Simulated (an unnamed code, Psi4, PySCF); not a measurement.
What CCSD(T) cost for ZrNH2F3

ZrNH2F3 (SMILES [NH2][Zr]([F])([F])[F]) has 7 atoms, and is taken here as neutral and with spin multiplicity 1. A run at the CCSD(T)/def2-TZVPP level (208 basis functions) needed 2.2 min in the unnamed code, on 4 threads of an Arm Neoverse V2.

Neighbour distances: Zr–F 1.90 to 1.91 Å, Zr–N 2.02 Å, N–H 1.01 Å. Single points, run with the unnamed code. Settings: core potential. Each run used 4 threads of an Arm Neoverse V2.

Method     Basis                       Energy (hartree)  Correlation energy (hartree)  HOMO–LUMO gap (eV)  Dipole (D)  Wall time  Notes
BLYP-D4    def2-TZVPP (208 functions)  −402.96559        –                             4.75                –           1.6 s
revPBE-D4  def2-TZVPP (208 functions)  −402.94324        –                             4.82                –           1.4 s
B97M-V     def2-TZVPP (208 functions)  −402.90328        –                             5.37                –           6.5 s
r²SCAN-D4  def2-TZVPP (208 functions)  −402.88842        –                             5.31                2.46        3.3 s      also forces
BHLYP-D4   def2-TZVPP (208 functions)  −402.78017        –                             9.38                –           2.0 s
HSE06-D4   def2-TZVPP (208 functions)  −402.63349        –                             6.37                –           2.0 s
PBE0-D4    def2-TZVPP (208 functions)  −402.64969        –                             7.17                –           1.9 s
PBE-QIDH   def2-TZVPP (208 functions)  −402.54606        –                             –                   –           3.6 s      4 frozen orbitals
MP2        def2-QZVPP (369 functions)  −402.40945        −1.45808                      –                   –           8.5 s      4 frozen orbitals
RPA@PBE    def2-TZVPP (208 functions)  −402.80920        −1.96782                      –                   –           3.7 s      4 frozen orbitals
CCSD(T)    def2-TZVPP (208 functions)  −402.29224        −1.36226                      –                   –           2.2 min    4 frozen orbitals

On like hardware and at like settings, PBE-QIDH/def2-TZVPP took about 2.3 times as long as BLYP-D4/def2-TZVPP, RPA@PBE/def2-TZVPP about 2.4 times and CCSD(T)/def2-TZVPP about 86 times. No ratio to BLYP-D4/def2-TZVPP is drawn for r²SCAN-D4/def2-TZVPP or MP2/def2-QZVPP, since the runs differ in settings.

Neighbour distances: Zr–F 1.90 to 1.91 Å, Zr–N 2.02 Å, N–H 1.01 Å. Single points, computed with PySCF 2.14.0. Settings: density fitting; core potential. Hardware for each run: 2 threads of an AMD EPYC 7R43 (Zen 3).

Method     Basis                       Energy (hartree)  Correlation energy (hartree)  HOMO–LUMO gap (eV)  Dipole (D)  Notes
PBE-D4     def2-TZVPP (208 functions)  −402.68487        –                             4.78                2.43
r²SCAN-D4  def2-TZVPP (208 functions)  −402.88851        –                             5.31                2.46
B3LYP-D4   def2-TZVPP (208 functions)  −403.03911        –                             6.64                2.50
B2PLYP     def2-TZVPP (208 functions)  −402.73198        –                             –                   –           4 frozen orbitals
MP2        def2-TZVPP (208 functions)  −402.24718        −1.31723                      –                   –           4 frozen orbitals
CCSD(T)    def2-TZVP (176 functions)   −402.23521        −1.31584                      –                   –           4 frozen orbitals

Neighbour distances: Zr–F 1.90 to 1.91 Å, Zr–N 2.02 Å, N–H 1.01 Å. Single points, computed with Psi4 1.11. Settings: density fitting; core potential. Hardware for each run: 2 threads of an Intel Xeon Platinum 8488C (Sapphire Rapids).

Method     Basis                       Energy (hartree)  Correlation energy (hartree)  HOMO–LUMO gap (eV)  Dipole (D)  Notes
PBE-D4     def2-TZVPP (208 functions)  −402.68487        –                             4.78                2.43
r²SCAN-D4  def2-TZVPP (208 functions)  −402.88855        –                             5.31                2.45
ωB97M-V    def2-TZVPP (208 functions)  −402.83493        –                             10.97               2.41
MP2        def2-QZVPP (369 functions)  −402.40912        −1.45779                      –                   –           4 frozen orbitals; density fitting for correlation
CCSD(T)    def2-TZVPP (208 functions)  −402.29295        −1.36300                      –                   –           4 frozen orbitals; density fitting for correlation

No ratio to PBE-D4/def2-TZVPP is drawn for the higher levels, since the runs differ in settings.

The CCSD(T)/def2-TZVPP (unnamed code) run was launched with:
    dft run in.yaml --threads 4 --pin off --events-out ev --progress --plain --max-ram 10444MiB

Each time is the wall time of a single run on a shared host, where other jobs can slow it. The unnamed code was a development build of December 2026, and later builds may differ in speed. Unless noted, its times include a search for a lower state from other starts. The results hold for the settings shown, and need not be converged.
